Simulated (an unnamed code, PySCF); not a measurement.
What PBE cost for C3H7BO2

C3H7BO2 (SMILES CB1OCCO1) has 13 atoms, and is taken here as neutral and with spin multiplicity 1.

Neighbour distances include: C–O 1.42 Å, B–O 1.37 Å, C–C 1.54 Å, B–C 1.56 Å. NMR calculations, computed with PySCF 2.14.0 (with in-house routines). Settings: pcSseg-1 (137 functions); density fitting.

Method  Mean C shielding (ppm)  Mean H shielding (ppm)  HOMO–LUMO gap (eV)  Wall time  Hardware
BP86    135.0                   28.75                   6.82                13 s       1 thread, Arm Neoverse V2
PBE     135.5                   28.68                   6.72                13 s       1 thread, Arm Neoverse V2
B3LYP   135.4                   28.91                   8.67                9.0 s      1 thread, Arm Neoverse V2
PBE0    141.3                   28.80                   9.25                11 s       1 thread, Arm Neoverse V1

With matching settings and hardware, B3LYP took about 0.67 times as long as PBE. A ratio under one can come from fewer iterations or a quieter host. No ratio to PBE is drawn for PBE0, since the runs differ in hardware.

Another geometry was used too. Neighbour distances include: C–O 1.43 Å, B–O 1.38 Å, C–C 1.55 Å, B–C 1.57 Å. Single points, computed with the unnamed code. Each run used 2 threads of an Intel Xeon at 2.7 GHz.

Method   Basis                       Energy (hartree)  Correlation energy (hartree)  Notes
MP2      def2-TZVPP (284 functions)  −293.37933        −1.06984                      6 frozen orbitals
CCSD(T)  def2-SVP (119 functions)    −292.90946        −0.93741                      6 frozen orbitals

Another geometry was used too. Neighbour distances include: C–O 1.41 Å, B–O 1.37 Å, C–C 1.55 Å, B–C 1.58 Å. Single point, computed with the unnamed code. Settings: def2-SVP (119 functions); no search from other starts. r²SCAN-D4 result: energy −293.54413 hartree.

The CCSD(T)/def2-SVP run was launched with:
    dft run input.yaml --threads 2 --pin off --max-ram 4350MiB --events-out events.jsonl --progress --plain --runs-dir runs

Each time is the wall time of a single run on a shared host, where other jobs can slow it. The unnamed code was a development build of December 2026. The results hold for the settings shown, and need not be converged.
